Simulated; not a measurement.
# How long does PBE0 take for CH5SSe?

CH5SSe (SMILES C[SeH+]S) has 8 atoms, and is taken here with a charge of +1 and with spin multiplicity 3, which need not be its ground state. A run at the PBE0/def2-TZVPD level (185 basis functions) finished in 11 s, on 2 threads of an Arm Neoverse V1. Every run below took under a minute.

Neighbour distances include: Se–S 2.21 Å, C–Se 1.94 Å, Se–H 1.48 Å, S–H 1.36 Å. Single point, computed with an electronic-structure code. Settings: def2-TZVPD (185 functions); unrestricted. PBE0 took 11 s on 2 threads of an Arm Neoverse V1. Result: energy −2839.99662 hartree.

Another geometry was used too. Neighbour distances include: Se–S 2.17 Å, C–Se 1.95 Å, Se–H 1.47 Å, S–H 1.34 Å. Single point, run with an electronic-structure code. Settings: def2-SVP (89 functions); unrestricted; no search from other starts. r²SCAN-D4 took 3.6 s on 2 threads of an Arm Neoverse V1. Result: energy −2839.91887 hartree.

The PBE0/def2-TZVPD run was launched with `dft run input.yaml --threads 2 --pin off --max-ram 4350MiB --events-out events.jsonl --progress --plain --runs-dir runs`.

Times are wall-clock times, each measured once on a shared host, where other jobs can slow it. The program was a development build of December 2026, and later builds may differ in speed. Unless noted, its times include a search for a lower state from other starts. The results hold for the settings shown, and need not be converged.
